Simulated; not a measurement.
# What BLYP and CCSD(T) cost for C8H18S

C8H18S (SMILES CCC(C)SC(C)CC) has 27 atoms, and is taken here as neutral and with spin multiplicity 1. A run at the CCSD(T)/def2-SVP level (220 basis functions) took 18 s, on one NVIDIA H100 GPU and 4 threads of an AMD EPYC 7R13 (Zen 3).

Neighbour distances: C–S 1.82 Å, C–C 1.52 Å, C–H 1.09 to 1.10 Å. Single points, run with an electronic-structure code. Each one ran with one NVIDIA H100 GPU and 4 threads of an AMD EPYC 7R13 (Zen 3).

| Method | Basis | Energy (hartree) | Correlation energy (hartree) | HOMO–LUMO gap (eV) | Dipole (D) | Wall time | Notes |
| --- | --- | --- | --- | --- | --- | --- | --- |
| BLYP-D4 | def2-TZVPP (542 functions) | −713.86528 | – | 4.81 | – | 8.5 s |  |
| revPBE-D4 | def2-TZVPP (542 functions) | −713.91908 | – | 4.92 | – | 10 s |  |
| B97M-V | def2-TZVPP (542 functions) | −713.93749 | – | 5.41 | – | 14 s |  |
| r²SCAN-D4 | def2-TZVPP (542 functions) | −713.80129 | – | 5.38 | 1.48 | 9.5 s | also forces |
| CAM-B3LYP-D4 | def2-TZVPP (542 functions) | −713.86251 | – | 9.32 | – | 15 s |  |
| HSE06-D4 | def2-TZVPP (542 functions) | −713.48310 | – | 6.21 | – | 13 s |  |
| PBE0-D4 | def2-TZVPP (542 functions) | −713.51258 | – | 6.99 | – | 10 s |  |
| B2PLYP | def2-TZVPP (542 functions) | −713.58363 | – | – | – | 15 s | 13 frozen orbitals |
| MP2 | def2-TZVPP (542 functions) | −712.68275 | −1.59643 | – | – | 15 s | 13 frozen orbitals |
| RPA@PBE | def2-TZVPP (542 functions) | −713.68279 | −2.68594 | – | – | 10 s | 13 frozen orbitals |
| CCSD(T) | def2-SVP (220 functions) | −712.07075 | −1.46041 | – | – | 18 s | 13 frozen orbitals |

No ratio to BLYP-D4/def2-TZVPP is drawn for the higher levels, because of different settings or a GPU on a shared host.

The CCSD(T)/def2-SVP run was launched with `dft run in.yaml --threads 4 --pin off --events-out ev --progress --plain --max-ram 66560MiB --backend cuda --devices 0, --max-vram 37GiB`.

Times are wall-clock times, each measured once on a shared host, where other jobs can slow it. Other jobs may have used the GPU too. The times of the program are those of a development build of December 2026. Unless noted, its times include a search for a lower state from other starts. Results belong to these settings; their convergence is not shown here.
